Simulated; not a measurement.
# How long does HSE06 take for TeO3?

The system is a crystal of composition TeO3. A run at the HSE06 level (8 atoms, 4×4×4 k mesh) took 4.0 min, on 4 threads of an Intel Xeon at 2.5 GHz (Skylake/Cascade Lake). Every run below took under five minutes.

Cell: 8 atoms, space group C2/m, edges of 5.162, 5.162 and 4.971 Å, angles of 99.7°, 99.7° and 120°, 13.51 Å³ per atom. Single points with forces, stress and bands on a path, run with an electronic-structure code. Settings: no spin polarisation. Each one ran with 4 threads of an Intel Xeon at 2.5 GHz (Skylake/Cascade Lake).
- PBE (plane waves to 420 eV with PAW; 6×6×6 mesh): 14 s; gap 2.33 eV, pressure 8.5 GPa, largest force 0.641 eV/Å
- r²SCAN (plane waves to 500 eV with PAW; 6×6×6 mesh; also fields on a grid): 28 s; gap 2.85 eV, pressure 1.1 GPa, largest force 0.042 eV/Å
- HSE06 (plane waves to 420 eV with PAW; 4×4×4 mesh): 4.0 min; gap 3.97 eV, pressure −1.4 GPa, largest force 0.488 eV/Å
- PBE0 (plane waves to 420 eV with PAW; 4×4×4 mesh): 4.0 min; gap 4.71 eV, pressure −1.5 GPa, largest force 0.495 eV/Å

No ratio to PBE is drawn for r²SCAN, HSE06 or PBE0, since the runs differ in settings.

Starting cell: 8 atoms, space group C2/m, edges of 5.219, 5.219 and 5.107 Å, angles of 99.5°, 99.5° and 120°, 14.22 Å³ per atom. Relaxation of cell and atoms, run with an electronic-structure code. Settings: plane waves to 500 eV with PAW; a 6×6×6 k mesh; no spin polarisation. r²SCAN+rVV10 took 2.2 min on 4 threads of an Intel Xeon at 2.5 GHz (Skylake/Cascade Lake). Result: relaxed volume 13.51 Å³/atom, gap 2.83 eV.

The HSE06 run was launched with `dft run input.yaml --threads 4 --pin off --max-ram 6451MiB --backend cpu --events-out ev --progress --plain --runs-dir out`.

Times are wall-clock times, each measured once on a shared host, where other jobs can slow it. The times of the program are those of a development build of December 2026. Gaps are read on the k mesh, which can miss the band edges. The results hold for the settings shown, and need not be converged.
